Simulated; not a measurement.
# The cost of calculations on C4H10BN

C4H10BN (SMILES BC1CC(N)C1) has 16 atoms, and is taken here as neutral and with spin multiplicity 1. A run at the CCSD(T)/def2-SVP level (134 basis functions) finished in 19 s, on 2 threads of an Intel Xeon 6975P-C (Granite Rapids).

Neighbour distances include: C–N 1.44 Å, C–C 1.55 to 1.60 Å, B–C 1.53 Å, N–H 1.03 Å. Single points, run with an electronic-structure code. Hardware for each run: 2 threads of an Intel Xeon 6975P-C (Granite Rapids).
- MP2 (def2-TZVPP, 326 functions; 6 frozen orbitals): 14 s; energy −237.45100 hartree, correlation energy −1.00435 hartree
- CCSD(T) (def2-SVP, 134 functions; 6 frozen orbitals): 19 s; energy −237.10477 hartree, correlation energy −0.91773 hartree

No cost ratio is given, since the runs differ in settings.

Another geometry was used too. Neighbour distances include: C–N 1.44 Å, C–C 1.54 to 1.56 Å, B–C 1.56 Å, N–H 1.01 to 1.02 Å. Single point, computed with an electronic-structure code. Settings: def2-SVP (134 functions); no search from other starts. r²SCAN-D4 took 1.5 s on 2 threads of an Intel Xeon 6975P-C (Granite Rapids). Result: energy −237.65606 hartree, HOMO–LUMO gap 3.65 eV.

The CCSD(T)/def2-SVP run was launched with `dft run input.yaml --threads 2 --pin off --max-ram 5220MiB --events-out events.jsonl --progress --plain --runs-dir runs`.

Times are wall-clock times, each measured once on a shared host, where other jobs can slow it. The program was a development build of December 2026, and later builds may differ in speed. Unless noted, its times include a search for a lower state from other starts. Results belong to these settings; their convergence is not shown here.
